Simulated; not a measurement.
# How long does CCSD(T) take for C4H7BSi?

C4H7BSi (SMILES [SiH3]B1C=CC=C1) has 13 atoms, and is taken here as neutral and with spin multiplicity 1. A run at the CCSD(T)/def2-SVP level (123 basis functions) finished in 14 s, on 2 threads of an Intel Xeon Platinum 8259CL (Cascade Lake).

Neighbour distances include: B–Si 2.02 Å, C–C 1.35 to 1.51 Å, B–C 1.59 Å, Si–H 1.50 Å. Single points, run with an electronic-structure code. Hardware for each run: 2 threads of an Intel Xeon Platinum 8259CL (Cascade Lake).

| Method | Basis | Energy (hartree) | Correlation energy (hartree) | Wall time | Notes |
| --- | --- | --- | --- | --- | --- |
| MP2 | def2-TZVPP (295 functions) | −470.01189 | −0.84108 | 14 s | 10 frozen orbitals |
| CCSD(T) | def2-SVP (123 functions) | −469.66310 | −0.78852 | 14 s | 10 frozen orbitals |

No ratio is drawn from the two times, since the runs differ in settings.

Another geometry was used too. Neighbour distances include: B–Si 1.96 Å, C–C 1.34 to 1.48 Å, B–C 1.56 Å, Si–H 1.47 Å. Single point, run with an electronic-structure code. Settings: def2-SVP (123 functions); no search from other starts. r²SCAN-D4 took 2.5 s on 2 threads of an Intel Xeon Platinum 8259CL (Cascade Lake). Result: energy −470.53169 hartree, HOMO–LUMO gap 1.91 eV.

The CCSD(T)/def2-SVP run was launched with `dft run input.yaml --threads 2 --pin off --max-ram 5220MiB --events-out events.jsonl --progress --plain --runs-dir runs`.

Each time is the wall time of a single run on a host shared with other jobs, which makes it rough. The program was a development build of December 2026, and later builds may differ in speed. Unless noted, its times include a search for a lower state from other starts. Results belong to these settings; their convergence is not shown here.
